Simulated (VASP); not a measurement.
AuAl3: results and run times by method

The system is a crystal of composition AuAl3. A relaxation of cell and atoms at the r²SCAN level (4 atoms, 9×9×9 k mesh) took 16 min in VASP, with 1 MPI rank on an Intel Xeon Platinum 8488C (Sapphire Rapids).

Starting cell: 4 atoms, space group I4/mmm, edges of 4.966 Å, angles of 131.9°, 131.9° and 70.4°, 16.64 Å³ per atom. Relaxations of cell and atoms, run with VASP 6.6.1. Settings: plane waves to 600 eV with PAW (Al, Au); no spin polarisation.

Method  k mesh    Relaxed volume (Å³/atom)  Gap (eV)  Wall time  Hardware
PBE     16×16×16  16.69                     none      10 min     1 MPI rank, Intel Xeon
r²SCAN  9×9×9     16.13                     none      16 min     1 MPI rank, Intel Xeon Platinum 8488C (Sapphire Rapids)

No cost ratio is given, since the runs differ in hardware and settings.

The r²SCAN run was launched with:
    mpirun -np 1 vasp_std > vasp.out

Each time is the wall time of a single run on a host shared with other jobs, which makes it rough. Results belong to these settings; their convergence is not shown here.
